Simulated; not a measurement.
# What LDA and CCSD(T) cost for Si2NH3BrF

Si2NH3BrF has 8 atoms, and is taken here as neutral and with spin multiplicity 1. A run at the CCSD(T)/def2-TZVPP level (236 basis functions) needed 2.2 min, on 4 threads of an Arm Neoverse V2.

Neighbour distances include: Si–Br 2.22 Å, Si–F 1.62 Å, Si–N 1.72 to 1.73 Å, Si–H 1.47 to 1.48 Å. Single points, run with an electronic-structure code. Hardware for each run: 4 threads of an Arm Neoverse V2.

| Method | Basis | Energy (hartree) | Correlation energy (hartree) | HOMO–LUMO gap (eV) | Dipole (D) | Wall time | Notes |
| --- | --- | --- | --- | --- | --- | --- | --- |
| LDA | def2-TZVPP (236 functions) | −3302.81236 | – | 3.72 | – | 1.1 s |  |
| BLYP-D4 | def2-TZVPP (236 functions) | −3309.79082 | – | 3.81 | – | 1.8 s |  |
| B97M-V | def2-TZVPP (236 functions) | −3309.11679 | – | 4.23 | – | 7.0 s |  |
| r²SCAN-D4 | def2-TZVPP (236 functions) | −3309.63477 | – | 4.10 | 2.26 | 4.4 s | also forces |
| BHLYP-D4 | def2-TZVPP (236 functions) | −3309.71441 | – | 7.71 | – | 3.0 s |  |
| HSE06-D4 | def2-TZVPP (236 functions) | −3309.06186 | – | 4.96 | – | 3.1 s |  |
| PBE0-D4 | def2-TZVPP (236 functions) | −3309.07746 | – | 5.74 | – | 2.9 s |  |
| PBE-QIDH | def2-TZVPP (236 functions) | −3308.57326 | – | – | – | 5.5 s | 21 frozen orbitals |
| MP2 | def2-QZVPP (433 functions) | −3307.56053 | −1.32470 | – | – | 17 s | 21 frozen orbitals |
| RPA@PBE | def2-TZVPP (236 functions) | −3307.59160 | −1.50243 | – | – | 4.5 s | 21 frozen orbitals |
| CCSD(T) | def2-TZVPP (236 functions) | −3307.17804 | −1.01743 | – | – | 2.2 min | 21 frozen orbitals |

At the same numerical settings on the same kind of machine, PBE-QIDH/def2-TZVPP took about 5.0 times as long as LDA/def2-TZVPP, RPA@PBE/def2-TZVPP about 4.1 times and CCSD(T)/def2-TZVPP about 120 times. No ratio to LDA/def2-TZVPP is drawn for r²SCAN-D4/def2-TZVPP or MP2/def2-QZVPP, since the runs differ in settings.

The CCSD(T)/def2-TZVPP run was launched with `dft run in.yaml --threads 4 --pin off --events-out ev --progress --plain --max-ram 10444MiB`.

Times are wall-clock times, each measured once on a shared host, where other jobs can slow it. The times of the program are those of a development build of December 2026. Unless noted, its times include a search for a lower state from other starts. Results belong to these settings; their convergence is not shown here.
